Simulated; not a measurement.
# Timings for LiGeH3Te: PBE0 and CCSD(T)

LiGeH3Te has 6 atoms, and is taken here as neutral and with spin multiplicity 1. A run at the CCSD(T)/def2-TZVPP level (159 basis functions) took 48 s, on 2 threads of an Intel Xeon at 2.7 GHz. Every run below took under a minute.

Neighbour distances include: Ge–Te 2.52 Å, Li–Te 2.51 Å, Li–Ge 2.65 Å, Ge–H 1.54 to 1.61 Å. Single points, run with an electronic-structure code. Settings: core potential. Each one ran with 2 threads of an Intel Xeon at 2.7 GHz.

| Method | Basis | Energy (hartree) | Correlation energy (hartree) | HOMO–LUMO gap (eV) | Dipole (D) | Wall time | Notes |
| --- | --- | --- | --- | --- | --- | --- | --- |
| PBE0 | def2-TZVPD (157 functions) | −2354.14451 | – | 4.17 | 5.42 | 6.3 s | also forces |
| CCSD(T) | def2-TZVPP (159 functions) | −2352.41823 | −0.78362 | – | – | 48 s | 13 frozen orbitals |

No ratio is drawn from the two times, since the runs differ in settings.

The CCSD(T)/def2-TZVPP run was launched with `dft run input.yaml --threads 2 --pin off --max-ram 4350MiB --events-out events.jsonl --progress --plain --runs-dir runs`.

Each time is the wall time of a single run on a shared host, where other jobs can slow it. The times of the program are those of a development build of December 2026. Unless noted, its times include a search for a lower state from other starts. The results hold for the settings shown, and need not be converged.
